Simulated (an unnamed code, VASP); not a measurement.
How long does HSE06 take for SnSe2?

The system is a sheet of composition SnSe2. A run at the HSE06 level (3 atoms, 8×8×1 k mesh) needed 56 s in the unnamed code, on 8 threads of an Intel Xeon Platinum 8259CL (Cascade Lake).

Cell: 3 atoms, edges of 3.811, 3.811 and 30.000 Å, angles of 90°, 90° and 120°. Single points, computed with the unnamed code. Settings: no spin polarisation. Hardware for each run: 8 threads of an Intel Xeon Platinum 8259CL (Cascade Lake).

Method  Basis        k mesh   Gap (eV)  Wall time  Notes
PBE     PAW, 420 eV  12×12×1  0.76      2.9 s
r²SCAN  PAW, 500 eV  12×12×1  1.04      8.1 s      also fields on a grid
HSE06   PAW, 420 eV  8×8×1    1.38      56 s

No ratio to PBE is drawn for r²SCAN or HSE06, since the runs differ in settings.

Another structure of this composition, at the start: 3 atoms, edges of 3.850, 3.850 and 17.180 Å, angles of 90°, 90° and 120°. Relaxations of the atoms and part of the cell, run with the unnamed code. Further output: fields on a grid. Settings: a 12×12×1 k mesh; no spin polarisation.

Method  Basis                         Gap (eV)  Wall time  Hardware
PBE-D4  PAW (an earlier set), 420 eV  0.78      31 s       4 threads, Intel Xeon at 2.7 GHz
r²SCAN  PAW (an earlier set), 500 eV  1.14      2.2 min    4 threads, Intel Xeon at 2.5 GHz (Skylake/Cascade Lake)

No cost ratio is given, since the runs differ in hardware and settings.

Another structure of this composition: 3 atoms, edges of 3.777, 3.777 and 19.183 Å, angles of 90°, 90° and 120°. Single points with forces and stress, computed with VASP 6.6.1. Settings: no spin polarisation.

Method  Basis                   k mesh   Gap (eV)  Largest force (eV/Å)
PBEsol  PAW (Se, Sn_d), 400 eV  12×12×1  0.73      0.058
r²SCAN  PAW (Se, Sn_d), 440 eV  12×12×1  1.08      0.018
HSE06   PAW (Se, Sn_d), 400 eV  6×6×1    1.45      0.168

The HSE06 (unnamed code) run was launched with:
    dft run input.yaml --threads 8 --pin off --max-ram 32768MiB --backend cpu --events-out ev --progress --plain --runs-dir out

Each time is the wall time of a single run on a host shared with other jobs, which makes it rough. The times of the unnamed code are those of a development build of December 2026. Gaps are read on the k mesh, which can miss the band edges. The results hold for the settings shown, and need not be converged.
